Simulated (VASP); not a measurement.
# What PBE and r²SCAN cost for Nb3Si2O

The system is a crystal of composition Nb3Si2O. A run at the r²SCAN level (6 atoms, 12×12×4 k mesh) needed 18 min in VASP, with 1 MPI rank on an AMD EPYC (Zen 5).

Cell: 6 atoms, space group P-6m2, edges of 3.010, 3.010 and 12.096 Å, angles of 90°, 90° and 120°, 15.82 Å³ per atom. Single points with forces and stress, computed with VASP 6.6.1. Settings: a 12×12×4 k mesh; no spin polarisation.

| Method | Basis | Gap (eV) | Pressure (GPa) | Largest force (eV/Å) | Wall time | Hardware |
| --- | --- | --- | --- | --- | --- | --- |
| PBE | PAW (Nb_sv, O, Si), 520 eV | none | −0.3 | 0.016 | 2.0 min | 1 MPI rank, Intel Xeon 6975P-C (Granite Rapids) |
| r²SCAN | PAW (Nb_sv, O, Si), 660 eV | none | −2.0 | 0.165 | 18 min | 1 MPI rank, AMD EPYC (Zen 5) |

No cost ratio is given, since the runs differ in hardware and settings. The time of r²SCAN includes a first step with PBE, which took 4.5 min.

Each step of the r²SCAN run was launched with `mpirun -np 1 vasp_std > vasp.out`.

Times are wall-clock times, each measured once on a host shared with other jobs, which makes it rough. Results belong to these settings; their convergence is not shown here.
